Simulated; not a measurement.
# Timings for CH8GaSbSi: HF and r²SCAN

CH8GaSbSi has 12 atoms, and is taken here as neutral and with spin multiplicity 1. A run at the r²SCAN-D4/def2-SVP level (130 basis functions) took 2.8 s, on 2 threads of an Intel Xeon Platinum 8259CL (Cascade Lake).

Neighbour distances include: Ga–Sb 3.19 Å, Si–Sb 2.60 Å, Ga–C 2.04 Å, Si–C 1.89 Å. Single points, computed with an electronic-structure code. Each one ran with 2 threads of an Intel Xeon Platinum 8259CL (Cascade Lake).

| Method | Basis | Energy (hartree) | Wall time | Notes |
| --- | --- | --- | --- | --- |
| r²SCAN-D4 | def2-SVP (130 functions) | −2497.14989 | 2.8 s | no search from other starts; core potential |
| HF | STO-3G (67 functions) | −8479.89365 | 1.1 s |  |

No cost ratio is given, since the runs differ in settings.

The r²SCAN-D4/def2-SVP run was launched with `dft run input.yaml --threads 2 --pin off --max-ram 4350MiB --events-out events.jsonl --progress --plain --runs-dir runs`.

Each time is the wall time of a single run on a shared host, where other jobs can slow it. The times of the program are those of a development build of December 2026. Unless noted, its times include a search for a lower state from other starts. The results hold for the settings shown, and need not be converged.
